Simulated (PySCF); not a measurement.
The cost of calculations on C3H5GeNSe

C3H5GeNSe (SMILES [GeH3][c]1cc[se]n1) has 11 atoms, and is taken here as neutral and with spin multiplicity 1. An NMR calculation at the B3LYP/pcSseg-1 level (175 basis functions) needed 40 s in PySCF, on 1 thread of an Intel Xeon Platinum 8259CL (Cascade Lake).

Neighbour distances include: N–Se 1.81 Å, C–Se 1.84 Å, Ge–C 1.96 Å, C–N 1.31 Å. NMR calculations, run with PySCF 2.14.0 (with in-house routines). Settings: pcSseg-1 (175 functions); density fitting. Hardware for each run: 1 thread of an Intel Xeon Platinum 8259CL (Cascade Lake).

Method   Mean C shielding (ppm)  Mean H shielding (ppm)  HOMO–LUMO gap (eV)  Wall time
BLYP     20.1                    25.43                   4.12                54 s
PBE      26.4                    25.18                   4.15                45 s
B3LYP    20.5                    25.44                   5.59                40 s
PBE0     26.8                    25.24                   5.98                36 s
ωB97X-D  25.2                    25.38                   9.45                45 s

At the same numerical settings on the same kind of machine, PBE0 took about 0.80 times as long as PBE. A ratio under one can come from fewer iterations or a quieter host.

Times are wall-clock times, each measured once on a host shared with other jobs, which makes it rough. Results belong to these settings; their convergence is not shown here.
